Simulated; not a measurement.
# Timings for SnSi2H3O: HF and r²SCAN

SnSi2H3O (SMILES [O]1[SiH]=[SiH][SnH]1) has 7 atoms, and is taken here as neutral and with spin multiplicity 2. A run at the r²SCAN-D4/def2-SVP level (91 basis functions) took 3.3 s, on 2 threads of an Intel Xeon Platinum 8259CL (Cascade Lake). Every run below took under ten seconds.

Neighbour distances include: Sn–Si 2.67 Å, Sn–O 2.38 Å, Si–Si 2.34 Å, Si–O 1.55 Å. Single points, run with an electronic-structure code. Settings: unrestricted. Each run used 2 threads of an Intel Xeon Platinum 8259CL (Cascade Lake).
- r²SCAN-D4 (def2-SVP, 91 functions; no search from other starts; core potential): 3.3 s; energy −870.01994 hartree
- HF (STO-3G, 53 functions): 4.5 s; energy −6609.97795 hartree

No cost ratio is given, since the runs differ in settings. ⟨S²⟩ of the unrestricted determinant reaches 1.26, against 0.75 for a pure spin state.

The r²SCAN-D4/def2-SVP run was launched with `dft run input.yaml --threads 2 --pin off --max-ram 4350MiB --events-out events.jsonl --progress --plain --runs-dir runs`.

Each time is the wall time of a single run on a host shared with other jobs, which makes it rough. The program was a development build of December 2026, and later builds may differ in speed. Unless noted, its times include a search for a lower state from other starts. Results belong to these settings; their convergence is not shown here.
